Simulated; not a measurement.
# Timings for C3H5NS: LDA, CCSD(T) and more

C3H5NS (SMILES C=CN=CS) has 10 atoms, and is taken here as neutral and with spin multiplicity 1. A run at the CCSD(T)/def2-TZVPP level (236 basis functions) finished in 81 s, on 4 threads of an Arm Neoverse V2. Every run below took under five minutes.

Neighbour distances include: C–S 1.74 Å, C–N 1.27 to 1.39 Å, C–C 1.33 Å, S–H 1.34 Å. Single points, computed with an electronic-structure code. Hardware for each run: 4 threads of an Arm Neoverse V2.

| Method | Basis | Energy (hartree) | Correlation energy (hartree) | HOMO–LUMO gap (eV) | Dipole (D) | Wall time | Notes |
| --- | --- | --- | --- | --- | --- | --- | --- |
| LDA | def2-TZVPP (236 functions) | −567.40300 | – | 3.56 | – | 0.90 s |  |
| BLYP-D4 | def2-TZVPP (236 functions) | −570.25979 | – | 3.60 | – | 1.5 s |  |
| B97M-V | def2-TZVPP (236 functions) | −570.20082 | – | 4.04 | – | 6.0 s |  |
| r²SCAN-D4 | def2-TZVPP (236 functions) | −570.17948 | – | 3.93 | 2.42 | 3.3 s | also forces |
| HSE06-D4 | def2-TZVPP (236 functions) | −569.94856 | – | 4.77 | – | 2.1 s |  |
| PBE0-D4 | def2-TZVPP (236 functions) | −569.96565 | – | 5.53 | – | 1.9 s |  |
| r²SCAN0-D4 | def2-TZVPP (236 functions) | −570.15024 | – | 5.72 | – | 3.3 s |  |
| B2PLYP | def2-TZVPP (236 functions) | −570.03064 | – | – | – | 4.1 s | 9 frozen orbitals |
| MP2 | def2-QZVPP (448 functions) | −569.46162 | −0.91507 | – | – | 16 s | 9 frozen orbitals |
| RPA@PBE | def2-TZVPP (236 functions) | −569.86710 | −1.39737 | – | – | 3.7 s | 9 frozen orbitals |
| CCSD(T) | def2-TZVPP (236 functions) | −569.46576 | −0.93829 | – | – | 81 s | 9 frozen orbitals |

On like hardware and at like settings, B2PLYP/def2-TZVPP took about 2.7 times as long as BLYP-D4/def2-TZVPP, RPA@PBE/def2-TZVPP about 2.4 times and CCSD(T)/def2-TZVPP about 54 times. No ratio to BLYP-D4/def2-TZVPP is drawn for r²SCAN-D4/def2-TZVPP or MP2/def2-QZVPP, since the runs differ in settings.

The CCSD(T)/def2-TZVPP run was launched with `dft run in.yaml --threads 4 --pin off --events-out ev --progress --plain --max-ram 10444MiB`.

Each time is the wall time of a single run on a shared host, where other jobs can slow it. The times of the program are those of a development build of December 2026. Unless noted, its times include a search for a lower state from other starts. The results hold for the settings shown, and need not be converged.
